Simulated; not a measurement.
# Timings for CaScO3: PBE and r²SCAN

The system is a crystal of composition CaScO3. A run at the r²SCAN level (5 atoms, 10×10×10 k mesh) took 17 s, on 1 thread of an Arm Neoverse V1. Every run below took under a minute.

Cell: 5 atoms, space group Pm-3m, edges of 4.085 Å, angles of 90°, 13.63 Å³ per atom. Single points with forces and stress, run with an electronic-structure code. Settings: a 10×10×10 k mesh; no spin polarisation. Each run used 1 thread of an Arm Neoverse V1.
- PBE (plane waves to 420 eV with PAW): 5.9 s; no gap, pressure −0.5 GPa
- r²SCAN (plane waves to 500 eV with PAW): 17 s; no gap, pressure −3.2 GPa

No cost ratio is given, since the runs differ in settings.

The r²SCAN run was launched with `dft run input.yaml --threads 1 --pin off --max-ram 2560MiB --backend cpu --events-out ev --progress --plain --runs-dir out`.

Times are wall-clock times, each measured once on a host shared with other jobs, which makes it rough. The program was a development build of December 2026, and later builds may differ in speed. The results hold for the settings shown, and need not be converged.
